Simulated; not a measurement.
# EuPt4In at 2 levels of theory: results, times and hardware

The system is a periodic cell of composition EuPt4In. A run at the r²SCAN level (24 atoms, 3×3×3 k mesh) took 2.2 min, on 8 threads of an Arm Neoverse V2. Every run below took under five minutes.

Cell: 24 atoms, space group F-43m, edges of 7.697 Å, angles of 90°, 19.00 Å³ per atom. Single point with forces, stress, populations and fields on a grid, run with an electronic-structure code. Settings: plane waves to 420 eV with PAW; a 3×3×3 k mesh; spin-polarised. PBE took 67 s on 8 threads of an Arm Neoverse V1. Result: no gap, pressure 0.0 GPa, net moment 25.95 μB.

Another cell: 24 atoms, space group F-43m, edges of 7.640 Å, angles of 90°, 18.58 Å³ per atom. Single point with forces, stress, populations and fields on a grid, computed with an electronic-structure code. Settings: plane waves to 500 eV with PAW; a 3×3×3 k mesh; spin-polarised. r²SCAN took 2.2 min on 8 threads of an Arm Neoverse V2. Result: no gap, pressure 0.0 GPa, net moment 26.03 μB.

The r²SCAN run was launched with `dft run input.yaml --threads 8 --pin off --max-ram 14336MiB --backend cpu --events-out ev --progress --plain --runs-dir out`.

Times are wall-clock times, each measured once on a host shared with other jobs, which makes it rough. The times of the program are those of a development build of December 2026. Some runs may not have reached the lowest state. The results hold for the settings shown, and need not be converged.
